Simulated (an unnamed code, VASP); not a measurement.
# KZn16Sn15P32 at 3 levels of theory: results, times and hardware

The system is a supercell of composition KZn16Sn15P32 with a charge of −1 per cell. A run at the HSE06 level (64 atoms, 1×1×1 shifted k mesh) finished in 26 s in the unnamed code, on one NVIDIA GB200 GPU and 8 threads of an Arm Neoverse V2.

Cell: 64 atoms, edges of 11.244, 11.244 and 11.281 Å, angles of 90°, 22.28 Å³ per atom. Single points with forces, populations and analysis of states, run with the unnamed code. Settings: a 1×1×1 shifted k mesh; no spin polarisation; symmetry off. Hardware for each run: one NVIDIA GB200 GPU and 8 threads of an Arm Neoverse V2.

| Method | Basis | Gap (eV) | Largest force (eV/Å) | Wall time |
| --- | --- | --- | --- | --- |
| r²SCAN | PAW, 500 eV | 1.26 | 0.154 | 4.6 s |
| HSE06 | PAW, 420 eV | 1.71 | 0.383 | 26 s |

No cost ratio is given, since the runs differ in settings.

The cell is the same as above. Single point with forces and stress, run with VASP 6.6.1. Settings: plane waves to 400 eV with PAW (K_sv, P, Sn_d, Zn); a 1×1×1 shifted k mesh; no spin polarisation; symmetry off; PBEsol with 1 MPI rank on an Intel Xeon Platinum 8259CL (Cascade Lake). Result: largest force 0.097 eV/Å.

The HSE06 run was launched with `dft run in.yaml --threads 8 --pin off --max-ram 118750MiB --runs-dir r --events-out ev --progress --plain --backend cuda --devices 0, --max-vram 170GiB`.

Each time is the wall time of a single run on a shared host, where other jobs can slow it. Other jobs may have used the GPU too. The unnamed code was a development build of December 2026, and later builds may differ in speed. Gaps lie between the cell's highest filled and lowest empty level on the k mesh. Results belong to these settings; their convergence is not shown here.
